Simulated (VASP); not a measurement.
# AlPb5P at 2 levels of theory: results, times and hardware

The system is a crystal of composition AlPb5P. A run at the r²SCAN level (7 atoms, 8×8×6 k mesh) took 34 min in VASP, with 1 MPI rank on an AMD EPYC (Zen 5).

Cell: 7 atoms, space group P4/mmm, edges of 4.808, 4.808 and 8.857 Å, angles of 90°, 29.24 Å³ per atom. Single points with forces and stress, computed with VASP 6.6.1. Settings: an 8×8×6 k mesh; no spin polarisation. Hardware for each run: 1 MPI rank on an AMD EPYC (Zen 5).
- PBE (plane waves to 520 eV with PAW (Al, P, Pb_d)): 6.3 min; no gap, pressure −0.1 GPa, largest force 0.000 eV/Å
- r²SCAN (plane waves to 550 eV with PAW (Al, P, Pb_d); also fields on a grid): 34 min; no gap, pressure −1.0 GPa, largest force 0.015 eV/Å

No cost ratio is given, since the runs differ in settings. The time of r²SCAN includes a first step with PBE, which took 8.5 min.

Each step of the r²SCAN run was launched with `mpirun -np 1 vasp_std > vasp.out`.

Each time is the wall time of a single run on a host shared with other jobs, which makes it rough. The results hold for the settings shown, and need not be converged.
